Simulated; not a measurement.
# How long does CCSD(T) take for KAlF3?

KAlF3 has 5 atoms, and is taken here with a charge of +1 and with spin multiplicity 1. A run at the CCSD(T)/def2-TZVPPD level (204 basis functions) needed 75 s, on 4 threads of an Arm Neoverse V1.

Neighbour distances: K–Al 4.01 Å, K–F 2.34 Å, Al–F 1.62 to 1.67 Å. Single points, run with an electronic-structure code. Settings: def2-TZVPPD (204 functions). Hardware for each run: 4 threads of an Arm Neoverse V1.
- PBE-D4: 1.6 s; energy −1141.46011 hartree
- r²SCAN-D4: 3.6 s; energy −1141.92163 hartree
- B3LYP-D4: 2.8 s; energy −1142.14011 hartree
- PBE0-D4: 2.7 s; energy −1141.53000 hartree, HOMO–LUMO gap 9.99 eV
- ωB97M-V: 9.0 s; energy −1141.99751 hartree
- CCSD(T) (13 frozen orbitals): 75 s; energy −1140.65690 hartree, correlation energy −1.01801 hartree

At the same numerical settings on the same kind of machine, r²SCAN-D4 took about 2.2 times as long as PBE-D4, ωB97M-V about 5.5 times and CCSD(T) about 45 times.

The CCSD(T) run was launched with `dft run in.yaml --threads 4 --pin off --events-out ev --progress --plain --max-ram 9574MiB`.

Times are wall-clock times, each measured once on a host shared with other jobs, which makes it rough. The times of the program are those of a development build of December 2026. Unless noted, its times include a search for a lower state from other starts. The results hold for the settings shown, and need not be converged.
